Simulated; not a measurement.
# Ga3Al2As5 at 2 levels of theory: results, times and hardware

The system is a crystal of composition Ga3Al2As5. A run at the r²SCAN level (10 atoms, 10×10×10 k mesh) needed 9.2 min, on 4 threads of an Arm Neoverse V1. Every run below took under ten minutes.

Cell: 10 atoms, space group I-4m2, edges of 14.631 Å, angles of 164.1°, 164.1° and 22.6°, 23.63 Å³ per atom. Single points with forces and stress, run with an electronic-structure code. Settings: no spin polarisation. Each run used 4 threads of an Arm Neoverse V1.
- PBE (plane waves to 420 eV with PAW; 6×6×6 mesh): 14 s; gap 0.73 eV, pressure 0.0 GPa, largest force 0.003 eV/Å
- r²SCAN (plane waves to 500 eV with PAW; 10×10×10 mesh; also bands on a path, DOS, Bader charges, populations and fields on a grid): 9.2 min; gap 1.21 eV, pressure −2.4 GPa, largest force 0.061 eV/Å

No cost ratio is given, since the runs differ in settings.

The r²SCAN run was launched with `dft run input.yaml --threads 4 --pin off --max-ram 8192MiB --backend cpu --events-out ev --progress --plain --runs-dir out`.

Times are wall-clock times, each measured once on a shared host, where other jobs can slow it. The times of the program are those of a development build of December 2026. Gaps are read on the k mesh, which can miss the band edges. Results belong to these settings; their convergence is not shown here.
